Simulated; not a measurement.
How long does B3LYP take for BNH3Cl2F?

BNH3Cl2F has 8 atoms, and is taken here as neutral and with spin multiplicity 1. A geometry optimisation at the B3LYP-D4/6-31G* level (89 basis functions) needed 28 s, on 2 threads of an Arm Neoverse V2.

Neighbour distances at the start: B–Cl 1.76 Å, B–N 1.48 Å, F–H 0.92 Å, N–H 1.01 to 1.02 Å. No bond of normal length joins BNH2Cl2 and HF, which come within 2.31 Å. Geometry optimisation, computed with an electronic-structure code. Settings: 6-31G* (89 functions); unrestricted. B3LYP-D4 took 28 s on 2 threads of an Arm Neoverse V2. Result: energy −1101.77334 hartree, dipole 4.27 D.

Neighbour distances at the start: B–Cl 1.76 Å, B–N 1.48 Å, F–H 0.93 Å, N–H 1.01 Å. No bond of normal length joins BNH2Cl2 and HF, which come within 2.25 Å. Geometry optimisation, computed with an electronic-structure code. Settings: def2-SVP (93 functions). r²SCAN-D4 took 23 s on 2 threads of an Arm Neoverse V2. Result: energy −1101.21723 hartree, dipole 4.06 D.

The B3LYP-D4/6-31G* run was launched with:
    dft run input.yaml --threads 2 --pin off --max-ram 3072MiB --backend cpu --events-out ev --progress --plain --runs-dir out

Times are wall-clock times, each measured once on a host shared with other jobs, which makes it rough. The program was a development build of December 2026, and later builds may differ in speed. Unless noted, its times include a search for a lower state from other starts. Results belong to these settings; their convergence is not shown here.
